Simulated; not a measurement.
How long does MP2 take for CH5BO?

CH5BO has 8 atoms, and is taken here with a charge of +1 and with spin multiplicity 2. A run at the MP2/def2-QZVPP level (321 basis functions) finished in 61 s, on 4 threads of an Arm Neoverse V1. Every run below took under five minutes.

Neighbour distances: C–O 1.41 Å, B–O 1.34 Å, C–H 1.09 Å, B–H 1.20 Å. Single points, computed with an electronic-structure code. Settings: unrestricted. Each run used 4 threads of an Arm Neoverse V1.

Method     Basis                       Energy (hartree)  Correlation energy (hartree)  Wall time  Notes
PBE-D4     def2-TZVPP (163 functions)  −140.67888        –                             2.6 s
r²SCAN-D4  def2-TZVPP (163 functions)  −140.77461        –                             5.0 s
B3LYP-D4   def2-TZVPP (163 functions)  −140.86902        –                             3.6 s
PBE0-D4    def2-TZVPP (163 functions)  −140.68233        –                             3.7 s
ωB97M-V    def2-TZVPP (163 functions)  −140.77765        –                             13 s
B2PLYP     def2-TZVPP (163 functions)  −140.73146        –                             8.0 s      3 frozen orbitals
MP2        def2-QZVPP (321 functions)  −140.51023        −0.48854                      61 s       3 frozen orbitals

No ratio to PBE-D4/def2-TZVPP is drawn for the higher levels, because of different settings or searches for a lower state.

The MP2/def2-QZVPP run was launched with:
    dft run in.yaml --threads 4 --pin off --events-out ev --progress --plain --max-ram 10444MiB

Times are wall-clock times, each measured once on a shared host, where other jobs can slow it. The times of the program are those of a development build of December 2026. Unless noted, its times include a search for a lower state from other starts. The results hold for the settings shown, and need not be converged.
